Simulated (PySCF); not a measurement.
# Timings for C6H9BO2: BHandHLYP and PBE0

C6H9BO2 (SMILES C=CC#CB(OC)OC) has 18 atoms, and is taken here as neutral and with spin multiplicity 1. A TDDFT calculation at the PBE0/def2-SVPD level (258 basis functions) needed 59 s in PySCF, on 1 thread of an Arm Neoverse V2. Every run below took under five minutes.

Neighbour distances include: C–O 1.40 to 1.41 Å, B–O 1.35 to 1.36 Å, C–C 1.21 to 1.41 Å, B–C 1.53 Å. TDDFT calculations with polarisability, run with PySCF 2.14.0 (with in-house routines). Settings: density fitting. Each one ran with 1 thread of an Arm Neoverse V2.

| Method | Basis | Lowest singlet excitation (eV) | HOMO–LUMO gap (eV) | Wall time | Notes |
| --- | --- | --- | --- | --- | --- |
| BHandHLYP | def2-SVP (171 functions) | 4.95 | 7.79 | 29 s | 1 singlet and 2 triplets |
| PBE0 | def2-SVPD (258 functions) | 4.74 | 5.76 | 59 s | 6 singlets and 2 triplets; also fields on a grid |

No cost ratio is given, since the runs differ in settings.

Times are wall-clock times, each measured once on a host shared with other jobs, which makes it rough. Results belong to these settings; their convergence is not shown here.
